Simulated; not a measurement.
# What PBE and PBE0 cost for C6H14Cl2O2Si

C6H14Cl2O2Si has 25 atoms, and is taken here as neutral and with spin multiplicity 3, which need not be its ground state. A run at the PBE0-D4/def2-TZVP level (443 basis functions) finished in 34 s, on 4 threads of an AMD EPYC 9B45 (Zen 5). Every run below took under a minute.

Neighbour distances include: Si–Cl 2.07 Å, Si–O 1.63 Å, C–O 1.44 Å, C–C 1.52 Å. Single points, run with an electronic-structure code. Settings: def2-TZVP (443 functions); unrestricted; no search from other starts. Each one ran with 4 threads of an AMD EPYC 9B45 (Zen 5).

| Method | Energy (hartree) | Wall time | Notes |
| --- | --- | --- | --- |
| PBE-D4 | −1596.57324 | 7.5 s | started from an earlier run |
| r²SCAN-D4 | −1597.25542 | 18 s | started from an earlier run |
| PBE0-D4 | −1596.68235 | 34 s |  |

No ratio to PBE-D4 is drawn for r²SCAN-D4 or PBE0-D4, because of different settings or a start from an earlier run.

The PBE0-D4 run was launched with `dft run in.yaml --threads 4 --pin off --events-out ev --progress --plain --max-ram 6963MiB`.

Each time is the wall time of a single run on a host shared with other jobs, which makes it rough. The times of the program are those of a development build of December 2026. Results belong to these settings; their convergence is not shown here.
